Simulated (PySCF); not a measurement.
# CH10N4OSi3: results and run times by method

CH10N4OSi3 (SMILES NC(=O)[SiH]1N[SiH2]N[SiH2]N1) has 19 atoms, and is taken here as neutral and with spin multiplicity 1. An NMR calculation at the PBE0/pcSseg-1 level (224 basis functions) finished in 86 s in PySCF, on 1 thread of an Arm Neoverse N1. Every run below took under five minutes.

Neighbour distances include: Si–N 1.73 to 1.75 Å, Si–C 1.92 Å, C–O 1.22 Å, C–N 1.35 Å. NMR calculations, computed with PySCF 2.14.0 (with in-house routines). Settings: pcSseg-1 (224 functions); density fitting. Each run used 1 thread of an Arm Neoverse N1.

| Method | Mean C shielding (ppm) | Mean H shielding (ppm) | HOMO–LUMO gap (eV) | Wall time | Notes |
| --- | --- | --- | --- | --- | --- |
| PBE0 | −0.6 | 27.26 | 6.61 | 86 s | also field gradients |
| ωB97X-D | −2.8 | 27.46 | 10.32 | 1.8 min |  |

No ratio is drawn from the two times, since the runs differ in settings.

Times are wall-clock times, each measured once on a host shared with other jobs, which makes it rough. Results belong to these settings; their convergence is not shown here.
